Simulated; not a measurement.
# SnGe5O6: results and run times by method

The system is a crystal of composition SnGe5O6. A run at the r²SCAN level (12 atoms, 6×6×6 k mesh) took 22 min, on 1 thread of an Intel Xeon at 2.5 GHz (Skylake/Cascade Lake).

Cell: 12 atoms, space group Cmm2, edges of 8.196, 8.196 and 4.699 Å, angles of 90°, 90° and 143.1°, 15.78 Å³ per atom. Single points, computed with an electronic-structure code. Settings: a 6×6×6 k mesh; no spin polarisation. Each run used 1 thread of an Intel Xeon at 2.5 GHz (Skylake/Cascade Lake).

| Method | Basis | Gap (eV) | Pressure (GPa) | Largest force (eV/Å) | Wall time | Notes |
| --- | --- | --- | --- | --- | --- | --- |
| PBE | PAW, 420 eV | 1.12 | – | – | 2.9 min | started from an earlier run; also analysis of states |
| r²SCAN | PAW, 500 eV | 1.35 | −4.6 | 0.507 | 22 min | also forces, stress, bands on a path, DOS, populations and fields on a grid |

No cost ratio is given, since the runs differ in settings. The forces show that the atoms are well away from equilibrium.

The r²SCAN run was launched with `dft run input.yaml --threads 1 --pin off --max-ram 2560MiB --backend cpu --events-out ev --progress --plain --runs-dir out`.

Each time is the wall time of a single run on a shared host, where other jobs can slow it. The program was a development build of December 2026, and later builds may differ in speed. Gaps are read on the k mesh, which can miss the band edges. The results hold for the settings shown, and need not be converged.
